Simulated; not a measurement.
# The cost of calculations on C17H28O

C17H28O has 46 atoms, and is taken here with a charge of −1 and with spin multiplicity 2. A run at the B2PLYP/def2-TZVP level (726 basis functions) needed 18 s, on one NVIDIA H100 GPU and 2 threads of an AMD EPYC 7R13 (Zen 3), building on an earlier run. Every run below took under a minute.

Neighbour distances: C–O 1.44 Å, C–C 1.49 to 1.55 Å, C–H 1.10 to 1.12 Å. No bond of normal length joins C12H17O and C5H11, which come within 2.54 Å. Single points, computed with an electronic-structure code. Settings: def2-TZVP (726 functions); unrestricted; no search from other starts; density fitting. Each run used one NVIDIA H100 GPU and 2 threads of an AMD EPYC 7R13 (Zen 3).

| Method | Energy (hartree) | Wall time | Notes |
| --- | --- | --- | --- |
| PBE-D4 | −739.10941 | 10 s | started from an earlier run |
| r²SCAN-D4 | −739.62321 | 15 s | started from an earlier run |
| B3LYP-D4 | −740.14002 | 11 s | started from an earlier run |
| PBE0-D4 | −739.20176 | 13 s |  |
| ωB97M-V | −739.68075 | 28 s | started from an earlier run |
| B2PLYP | −739.31995 | 18 s | 18 frozen orbitals; started from an earlier run |

No ratio to PBE-D4 is drawn for the higher levels, because of different settings or a start from an earlier run. The highest filled level lies above zero in at least one run, where the extra charge is then held only by the finite basis. A busy host probably lengthened the runs of B3LYP-D4, ωB97M-V and B2PLYP.

The B2PLYP run was launched with `dft run in.yaml --threads 2 --pin off --events-out ev --progress --plain --max-ram 22528MiB --backend cuda --devices 0, --max-vram 18GiB`.

Each time is the wall time of a single run on a host shared with other jobs, which makes it rough. Other jobs may have used the GPU too. The times of the program are those of a development build of December 2026. The results hold for the settings shown, and need not be converged.
